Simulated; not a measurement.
# How long does MP2 take for YbCl6?

YbCl6 has 7 atoms, and is taken here with a charge of −3 and with spin multiplicity 2. A run at the MP2/def2-SVP level (189 basis functions) finished in 54 s, on 4 threads of an Intel Xeon Platinum 8488C (Sapphire Rapids), building on an earlier run. Every run below took under five minutes.

Neighbour distances: Yb–Cl 2.71 Å. Single points, run with an electronic-structure code. Settings: unrestricted; no search from other starts; core potential; started from an earlier run. Each one ran with 4 threads of an Intel Xeon Platinum 8488C (Sapphire Rapids).

| Method | Basis | Energy (hartree) | Correlation energy (hartree) | Wall time | Notes |
| --- | --- | --- | --- | --- | --- |
| PBE-D4 | def2-TZVP (318 functions) | −3920.08851 | – | 23 s |  |
| r²SCAN-D4 | def2-TZVP (318 functions) | −3920.23831 | – | 1.9 min | also forces |
| HSE06-D4 | def2-TZVP (318 functions) | −3919.91339 | – | 44 s |  |
| PBE0-D4 | def2-TZVP (318 functions) | −3919.94675 | – | 85 s | also forces |
| B2PLYP | def2-TZVP (318 functions) | −3919.30176 | – | 92 s | 34 frozen orbitals |
| MP2 | def2-SVP (189 functions) | −3914.05876 | −1.89272 | 54 s | 34 frozen orbitals |

No ratio to PBE-D4/def2-TZVP is drawn for the higher levels, because of different settings or a start from an earlier run. The highest filled level lies above zero in at least one run, where the extra charge is then held only by the finite basis.

The MP2/def2-SVP run was launched with `dft run in.yaml --threads 4 --pin off --events-out ev --progress --plain --max-ram 6963MiB`.

Times are wall-clock times, each measured once on a shared host, where other jobs can slow it. The times of the program are those of a development build of December 2026. The results hold for the settings shown, and need not be converged.
